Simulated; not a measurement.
# How long does r²SCAN take for C2H4FNaZn?

C2H4FNaZn has 9 atoms, and is taken here as neutral and with spin multiplicity 1. A run at the r²SCAN-D4/def2-SVP level (108 basis functions) needed 3.6 s, on 2 threads of an Intel Xeon at 2.7 GHz. Every run below took under ten seconds.

Neighbour distances include: Na–Zn 2.71 Å, Zn–F 2.22 Å, Zn–C 2.04 Å, Na–F 1.81 Å. Single points, run with an electronic-structure code. Each run used 2 threads of an Intel Xeon at 2.7 GHz.

| Method | Basis | Energy (hartree) | Wall time | Notes |
| --- | --- | --- | --- | --- |
| r²SCAN-D4 | def2-SVP (108 functions) | −2119.48178 | 3.6 s | no search from other starts |
| HF | STO-3G (46 functions) | −2092.19342 | 3.3 s |  |

No ratio is drawn from the two times, since the runs differ in settings.

The r²SCAN-D4/def2-SVP run was launched with `dft run input.yaml --threads 2 --pin off --max-ram 4350MiB --events-out events.jsonl --progress --plain --runs-dir runs`.

Each time is the wall time of a single run on a host shared with other jobs, which makes it rough. The program was a development build of December 2026, and later builds may differ in speed. Unless noted, its times include a search for a lower state from other starts. The results hold for the settings shown, and need not be converged.
